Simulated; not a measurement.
# In3Al5P8: results and run times by method

The system is a periodic cell of composition In3Al5P8. A run at the HSE06 level (64 atoms, 1×1×1 shifted k mesh) took 32 s, on one NVIDIA H100 GPU and 4 threads of an AMD EPYC 7R13 (Zen 3). Every run below took under a minute.

Cell: 64 atoms, edges of 11.229 Å, angles of 90°, 22.12 Å³ per atom. Single point with forces, populations and analysis of states, computed with an electronic-structure code. Settings: plane waves to 420 eV with PAW; a 1×1×1 shifted k mesh; no spin polarisation; symmetry off. HSE06 took 32 s on one NVIDIA H100 GPU and 4 threads of an AMD EPYC 7R13 (Zen 3). Result: gap 2.86 eV, largest force 0.053 eV/Å.

Starting cell: 64 atoms, space group P1, edges of 11.250 Å, angles of 90°, 22.25 Å³ per atom. Relaxation of the atoms and part of the cell, computed with an electronic-structure code. Further output: populations. Settings: plane waves to 420 eV with PAW; a 1×1×1 shifted k mesh; no spin polarisation; symmetry off. PBEsol took 20 s on one NVIDIA H100 GPU and 4 threads of an AMD EPYC 7R13 (Zen 3). Result: relaxed volume 22.12 Å³/atom, gap 2.02 eV.

The HSE06 run was launched with `dft run in.yaml --threads 4 --pin off --max-ram 42750MiB --runs-dir r --events-out ev --progress --plain --backend cuda --devices 0, --max-vram 37GiB`.

Times are wall-clock times, each measured once on a shared host, where other jobs can slow it. Other jobs may have used the GPU too. The times of the program are those of a development build of December 2026. Gaps are read on the k mesh, which can miss the band edges. Results belong to these settings; their convergence is not shown here.
